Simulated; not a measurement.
# GaSi2H4O at 2 levels of theory: results, times and hardware

GaSi2H4O (SMILES [O]1[SiH2][SiH][GaH]1) has 8 atoms, and is taken here as neutral and with spin multiplicity 2. A run at the r²SCAN-D4/def2-SVP level (102 basis functions) took 3.6 s, on 2 threads of an Arm Neoverse V2. Every run below took under ten seconds.

Neighbour distances include: Ga–Si 2.45 Å, Ga–O 1.99 Å, Si–Si 2.42 Å, Si–O 1.58 Å. Single points, run with an electronic-structure code. Settings: unrestricted. Each one ran with 2 threads of an Arm Neoverse V2.
- r²SCAN-D4 (def2-SVP, 102 functions; no search from other starts): 3.6 s; energy −2580.87338 hartree
- HF (STO-3G, 45 functions): 5.7 s; energy −2548.30116 hartree

No ratio is drawn from the two times, since the runs differ in settings. ⟨S²⟩ of the unrestricted determinant reaches 1.79, against 0.75 for a pure spin state.

The r²SCAN-D4/def2-SVP run was launched with `dft run input.yaml --threads 2 --pin off --max-ram 4350MiB --events-out events.jsonl --progress --plain --runs-dir runs`.

Times are wall-clock times, each measured once on a shared host, where other jobs can slow it. The times of the program are those of a development build of December 2026. Unless noted, its times include a search for a lower state from other starts. The results hold for the settings shown, and need not be converged.
